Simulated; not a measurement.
# The cost of calculations on CuAl3

CuAl3 has 4 atoms, and is taken here as neutral and with spin multiplicity 5, which need not be its ground state. A run at the RPA@PBE/def2-TZVP level (156 basis functions) finished in 6.5 s, on 4 threads of an Arm Neoverse N1, building on an earlier run.

Neighbour distances: Cu–Al 2.33 Å. Single points, run with an electronic-structure code. Settings: unrestricted; no search from other starts. Each one ran with 4 threads of an Arm Neoverse N1.

| Method | Basis | Energy (hartree) | Correlation energy (hartree) | Wall time | Notes |
| --- | --- | --- | --- | --- | --- |
| LDA | def2-TZVP (156 functions) | −2361.87676 | – | 2.0 s | started from an earlier run |
| PBE-D4 | def2-TZVP (156 functions) | −2367.13376 | – | 3.9 s | started from an earlier run |
| r²SCAN-D4 | def2-TZVP (156 functions) | −2367.66533 | – | 14 s | started from an earlier run |
| HF | STO-3G (45 functions) | −2337.47876 | – | 0.90 s |  |
| B3LYP-D4 | def2-TZVP (156 functions) | −2367.86958 | – | 7.5 s | started from an earlier run |
| PBE0-D4 | def2-TZVP (156 functions) | −2367.17444 | – | 7.5 s | started from an earlier run |
| r²SCAN0-D4 | def2-TZVP (156 functions) | −2367.58721 | – | 16 s | started from an earlier run |
| B2PLYP | def2-TZVP (156 functions) | −2367.08857 | – | 11 s | 24 frozen orbitals; started from an earlier run |
| MP2 | def2-TZVP (156 functions) | −2365.22372 | −0.62435 | 6.0 s | 24 frozen orbitals; started from an earlier run |
| RPA@PBE | def2-TZVP (156 functions) | −2365.42261 | −0.91054 | 6.5 s | 24 frozen orbitals; started from an earlier run |

No ratio to PBE-D4/def2-TZVP is drawn for the higher levels, because of a start from an earlier run. ⟨S²⟩ of the unrestricted determinant reaches 6.20, against 6.00 for a pure spin state.

The RPA@PBE/def2-TZVP run was launched with `dft run in.yaml --threads 4 --pin off --events-out ev --progress --plain --max-ram 3916MiB`.

Each time is the wall time of a single run on a shared host, where other jobs can slow it. The times of the program are those of a development build of December 2026. The results hold for the settings shown, and need not be converged.
